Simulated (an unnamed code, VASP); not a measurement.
# What G₀W₀@PBE cost for MgHfN2

The system is a crystal of composition MgHfN2. A run at the G₀W₀@PBE level (4 atoms, 6×6×6 k mesh) finished in 26 min in the unnamed code, on 2 threads of an Arm Neoverse V2.

Cell: 4 atoms, space group R-3m, edges of 5.437 Å, angles of 34°, 11.21 Å³ per atom. Single points, computed with the unnamed code. Settings: plane waves to 420 eV with PAW; a 6×6×6 k mesh; no spin polarisation.
- HSE06 (also forces, stress and bands on a path): 40 s on one NVIDIA H100 GPU and 2 threads of an AMD EPYC 7R13 (Zen 3); gap 2.18 eV, pressure −0.3 GPa, largest force 0.074 eV/Å
- G₀W₀@PBE (309 empty bands; screening to 210 eV; contour deformation): 26 min on 2 threads of an Arm Neoverse V2; gap 1.96 eV

No cost ratio is given, since the runs differ in hardware and settings. The 1.96 eV of G₀W₀@PBE is a quasiparticle gap; its starting point has 1.17 eV.

The cell is the same as above. Single points with forces and stress, computed with VASP 6.6.1. Settings: plane waves to 520 eV with PAW (Hf_pv, Mg, N); a 6×6×6 k mesh; no spin polarisation.
- PBE (also fields on a grid): gap 1.23 eV, pressure 2.1 GPa, largest force 0.014 eV/Å
- HSE06: gap 2.19 eV, pressure −3.1 GPa, largest force 0.259 eV/Å

The gap is 0.96 eV wider with HSE06 than with PBE.

The G₀W₀@PBE run was launched with `dft run input.yaml --threads 2 --pin off --max-ram 3686MiB --backend cpu --events-out ev --progress --plain --runs-dir out`.

Times are wall-clock times, each measured once on a shared host, where other jobs can slow it. Other jobs may have used the GPU too. The unnamed code was a development build of December 2026, and later builds may differ in speed. Gaps are read on the k mesh, which can miss the band edges. The results hold for the settings shown, and need not be converged.
